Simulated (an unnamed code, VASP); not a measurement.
# The cost of calculations on YIr2Si2

The system is a crystal of composition YIr2Si2.

Starting cell: 5 atoms, space group I4/mmm, edges of 5.721 Å, angles of 138.5°, 138.5° and 60.1°, 16.25 Å³ per atom. Relaxations of cell and atoms, computed with the unnamed code. Settings: an 8×8×8 k mesh; no spin polarisation. Hardware for each run: 2 threads of an Arm Neoverse V2.

| Method | Basis | Relaxed volume (Å³/atom) | Gap (eV) | Wall time |
| --- | --- | --- | --- | --- |
| LDA | PAW (an earlier set), 420 eV | 15.85 | none | 30 s |
| PBE | PAW (an earlier set), 420 eV | 16.61 | none | 34 s |
| r²SCAN | PAW (an earlier set), 500 eV | 16.40 | none | 58 s |

No ratio to PBE is drawn for r²SCAN, since the runs differ in settings.

Another cell: 5 atoms, space group I4/mmm, edges of 4.060, 4.060 and 5.836 Å, angles of 69.6°, 69.6° and 90°, 16.75 Å³ per atom. Single point with forces and stress, run with VASP 6.6.1. Settings: plane waves to 400 eV with PAW (Ir, Si, Y_sv); a 3×3×3 k mesh; no spin polarisation. HSE06 result: no gap, pressure −3.0 GPa, largest force 0.352 eV/Å.

HSE06 includes a first step with PBE.

Each step of the HSE06 run was launched with `mpirun -np 1 vasp_std > vasp.out`.

Times are wall-clock times, each measured once on a shared host, where other jobs can slow it. The times of the unnamed code are those of a development build of December 2026. The 3×3×3 mesh is coarse, and a denser one would cost more. The results hold for the settings shown, and need not be converged.
